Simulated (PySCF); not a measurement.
# C7H14GeS at 2 levels of theory: results, times and hardware

C7H14GeS (SMILES C[C](=S)[GeH]1[CH2]CCC[CH2]1) has 23 atoms, and is taken here as neutral and with spin multiplicity 1. An NMR calculation at the PBE0/pcSseg-1 level (254 basis functions) took 64 s in PySCF, on 1 thread of an Arm Neoverse V1. Every run below took under five minutes.

Neighbour distances include: Ge–C 1.96 to 1.98 Å, C–S 1.63 Å, C–C 1.49 to 1.53 Å, Ge–H 1.55 Å. NMR calculations, run with PySCF 2.14.0 (with in-house routines). Settings: pcSseg-1 (254 functions); density fitting. Each one ran with 1 thread of an Arm Neoverse V1.
- KT2: 88 s; mean C shielding 113.5 ppm, mean H shielding 28.97 ppm, HOMO–LUMO gap 1.95 eV
- PBE0 (continuum solvent, chloroform): 64 s; mean C shielding 111.0 ppm, mean H shielding 29.14 ppm, HOMO–LUMO gap 3.96 eV

No ratio is drawn from the two times, since the runs differ in settings.

Times are wall-clock times, each measured once on a shared host, where other jobs can slow it. Results belong to these settings; their convergence is not shown here.
